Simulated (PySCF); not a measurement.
# What BLYP and PBE0 cost for ErH10O5

ErH10O5 has 16 atoms, and is taken here with a charge of +3 and with spin multiplicity 1. A run at the PBE0 level (153 basis functions) took 7.9 s in PySCF, on 4 threads of an Arm Neoverse V2, building on an earlier run.

Neighbour distances: Er–O 2.27 to 2.30 Å, O–H 0.98 Å. Single points with forces, computed with PySCF 2.14.0. Settings: Er lcecp-1-SVP with ECP57, O def2-SVP, H def2-SVP (153 functions); density fitting; 11 f electrons in the core, outside the multiplicity; started from an earlier run. Hardware for each run: 4 threads of an Arm Neoverse V2.

| Method | Energy (hartree) | HOMO–LUMO gap (eV) | Wall time |
| --- | --- | --- | --- |
| BLYP | −419.10207 | 6.82 | 7.7 s |
| M06-L | −419.18130 | 7.60 | 13 s |
| PBE0 | −418.80685 | 9.70 | 7.9 s |
| ωB97X | −419.13849 | 14.61 | 10 s |

No ratio to BLYP is drawn for M06-L, PBE0 or ωB97X, because of a start from an earlier run.

The PBE0 run was launched with `OMP_NUM_THREADS=4 python run.py`.

Times are wall-clock times, each measured once on a shared host, where other jobs can slow it. The results hold for the settings shown, and need not be converged.
